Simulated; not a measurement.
# CH3AlMgO: results and run times by method

CH3AlMgO has 7 atoms, and is taken here as neutral and with spin multiplicity 1. A run at the r²SCAN-D4/def2-SVP level (79 basis functions) finished in 2.4 s, on 1 thread of an Arm Neoverse V1. Every run below took under ten seconds.

Neighbour distances include: Mg–Al 2.76 Å, Al–O 1.75 Å, Mg–O 1.83 Å, Al–C 1.98 Å. Single points, run with an electronic-structure code. Hardware for each run: 1 thread of an Arm Neoverse V1.
- r²SCAN-D4 (def2-SVP, 79 functions; no search from other starts): 2.4 s; energy −557.24465 hartree
- HF (STO-3G, 31 functions): 0.19 s; energy −549.06931 hartree

No cost ratio is given, since the runs differ in settings.

The r²SCAN-D4/def2-SVP run was launched with `dft run input.yaml --threads 1 --pin off --max-ram 2610MiB --events-out events.jsonl --progress --plain --runs-dir runs`.

Times are wall-clock times, each measured once on a shared host, where other jobs can slow it. The program was a development build of December 2026, and later builds may differ in speed. Unless noted, its times include a search for a lower state from other starts. The results hold for the settings shown, and need not be converged.
